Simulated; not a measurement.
# C2H5AlClN: results and run times by method

C2H5AlClN (SMILES NC(Cl)=[CH][AlH2]) has 10 atoms, and is taken here as neutral and with spin multiplicity 1. A run at the CCSD(T)/def2-TZVPP level (247 basis functions) took 1.9 min, on 4 threads of an Arm Neoverse V1. Every run below took under five minutes.

Neighbour distances include: C–Cl 1.74 Å, Al–C 1.91 Å, C–N 1.36 Å, C–C 1.34 Å. Single points, run with an electronic-structure code. Hardware for each run: 4 threads of an Arm Neoverse V1.

| Method | Basis | Energy (hartree) | Correlation energy (hartree) | HOMO–LUMO gap (eV) | Dipole (D) | Wall time | Notes |
| --- | --- | --- | --- | --- | --- | --- | --- |
| PBE-D4 | def2-TZVPP (247 functions) | −836.16236 | – | 3.48 | 3.67 | 2.6 s | also forces |
| r²SCAN-D4 | def2-TZVPP (247 functions) | −836.51665 | – | 3.92 | 3.67 | 5.0 s | also forces |
| PBE0-D4 | def2-TZVPP (247 functions) | −836.23045 | – | 5.29 | – | 3.1 s |  |
| ωB97M-V | def2-TZVPP (247 functions) | −836.55120 | – | 9.07 | 3.36 | 12 s | also forces |
| ωB97X-V | def2-TZVPP (247 functions) | −836.49946 | – | 9.37 | – | 8.0 s |  |
| B2PLYP | def2-TZVPP (247 functions) | −836.28716 | – | – | – | 5.5 s | 13 frozen orbitals |
| MP2 | def2-QZVPP (461 functions) | −835.44729 | −0.86416 | – | – | 20 s | 13 frozen orbitals |
| CCSD(T) | def2-TZVPP (247 functions) | −835.44128 | −0.88405 | – | – | 1.9 min | 13 frozen orbitals |

With matching settings and hardware, r²SCAN-D4/def2-TZVPP took about 2.0 times as long as PBE-D4/def2-TZVPP, and ωB97M-V/def2-TZVPP about 4.5 times. No ratio to PBE-D4/def2-TZVPP is drawn for the other higher levels, since the runs differ in settings.

The CCSD(T)/def2-TZVPP run was launched with `dft run in.yaml --threads 4 --pin off --events-out ev --progress --plain --max-ram 10444MiB`.

Times are wall-clock times, each measured once on a shared host, where other jobs can slow it. The program was a development build of December 2026, and later builds may differ in speed. Unless noted, its times include a search for a lower state from other starts. Results belong to these settings; their convergence is not shown here.
